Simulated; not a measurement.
# What PBE and CCSD(T) cost for C3H3F

C3H3F has 7 atoms, and is taken here as neutral and with spin multiplicity 1. A run at the CCSD(T)/def2-TZVPP level (166 basis functions) needed 31 s, on 2 threads of an Arm Neoverse V1.

Neighbour distances: C–C 1.32 to 1.40 Å, F–H 0.96 Å, C–H 1.08 Å. No bond of normal length joins HF and C3H2, which come within 1.74 Å. Single points, run with an electronic-structure code. Settings: def2-TZVPP (166 functions). Hardware for each run: 2 threads of an Arm Neoverse V1.

| Method | Energy (hartree) | Correlation energy (hartree) | HOMO–LUMO gap (eV) | Wall time | Notes |
| --- | --- | --- | --- | --- | --- |
| PBE-D4 | −215.66264 | – | – | 1.2 s |  |
| r²SCAN-D4 | −215.79368 | – | – | 2.4 s |  |
| B3LYP-D4 | −215.92025 | – | – | 1.7 s |  |
| PBE0-D4 | −215.67246 | – | 6.22 | 1.8 s |  |
| ωB97M-V | −215.83788 | – | – | 5.5 s |  |
| CCSD(T) | −215.50092 | −0.75441 | – | 31 s | 4 frozen orbitals |

At the same numerical settings on the same kind of machine, r²SCAN-D4 took about 2.0 times as long as PBE-D4, ωB97M-V about 4.6 times and CCSD(T) about 25 times.

The CCSD(T) run was launched with `dft run in.yaml --threads 2 --pin off --events-out ev --progress --plain --max-ram 4352MiB`.

Each time is the wall time of a single run on a host shared with other jobs, which makes it rough. The program was a development build of December 2026, and later builds may differ in speed. Unless noted, its times include a search for a lower state from other starts. Results belong to these settings; their convergence is not shown here.
